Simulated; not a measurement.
# BrCl at 2 levels of theory: results, times and hardware

The system is a crystal of composition BrCl. A relaxation of cell and atoms at the r²SCAN+rVV10 level (4 atoms, 6×6×6 k mesh) needed 5.8 min, on 2 threads of an AMD EPYC 7R13 (Zen 3). Every run below took under ten minutes.

Starting cell: 4 atoms, space group I4/mmm, edges of 9.483 Å, angles of 147.7°, 147.7° and 46.4°, 60.72 Å³ per atom. Relaxation of cell and atoms, computed with an electronic-structure code. Further output: fields on a grid. Settings: plane waves to 500 eV with PAW; a 6×6×6 k mesh; no spin polarisation. r²SCAN+rVV10 took 5.8 min on 2 threads of an AMD EPYC 7R13 (Zen 3). Result: relaxed volume 43.11 Å³/atom, gap 1.87 eV.

Starting cell: 4 atoms, space group I4/mmm, edges of 7.862 Å, angles of 145.1°, 145.1° and 50.2°, 39.59 Å³ per atom. Relaxation of cell and atoms, run with an electronic-structure code. Settings: plane waves to 420 eV with PAW; a 6×6×6 k mesh; no spin polarisation. PBEsol took 45 s on 2 threads of an AMD EPYC 7R13 (Zen 3). Result: relaxed volume 60.72 Å³/atom, gap 2.18 eV.

The r²SCAN+rVV10 run was launched with `dft run input.yaml --threads 2 --pin off --max-ram 20275MiB --backend cpu --events-out ev --progress --plain --runs-dir out`.

Each time is the wall time of a single run on a host shared with other jobs, which makes it rough. The times of the program are those of a development build of December 2026. Gaps are read on the k mesh, which can miss the band edges. The results hold for the settings shown, and need not be converged.
